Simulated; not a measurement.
# How long does r²SCAN take for TaBr2?

The system is a periodic cell of composition TaBr2. A run at the r²SCAN level (12 atoms, 6×6×6 k mesh) needed 6.1 min, on 1 thread of an Arm Neoverse V2.

Starting cell: 12 atoms, space group P-1, edges of 6.670, 7.500 and 7.500 Å, angles of 120°, 90° and 90°, 27.08 Å³ per atom. Relaxation of cell and atoms, run with an electronic-structure code. Settings: plane waves to 420 eV with PAW; a 3×3×3 k mesh; no spin polarisation. PBE took 3.0 min on 1 thread of an Arm Neoverse V2. Result: relaxed volume 27.54 Å³/atom, gap 0.44 eV.

Another cell: 12 atoms, space group P-1, edges of 6.885, 7.096 and 8.042 Å, angles of 87.4°, 90° and 61.5°, 28.74 Å³ per atom. Single point with forces and stress, computed with an electronic-structure code. Settings: plane waves to 500 eV with PAW; a 6×6×6 k mesh; no spin polarisation. r²SCAN took 6.1 min on 1 thread of an Arm Neoverse V2. Result: gap 0.46 eV, pressure −0.9 GPa, largest force 0.426 eV/Å.

The r²SCAN run was launched with `dft run input.yaml --threads 1 --pin off --max-ram 2560MiB --backend cpu --events-out ev --progress --plain --runs-dir out`.

Each time is the wall time of a single run on a host shared with other jobs, which makes it rough. The program was a development build of December 2026, and later builds may differ in speed. Gaps are read on the k mesh, which can miss the band edges. The results hold for the settings shown, and need not be converged.
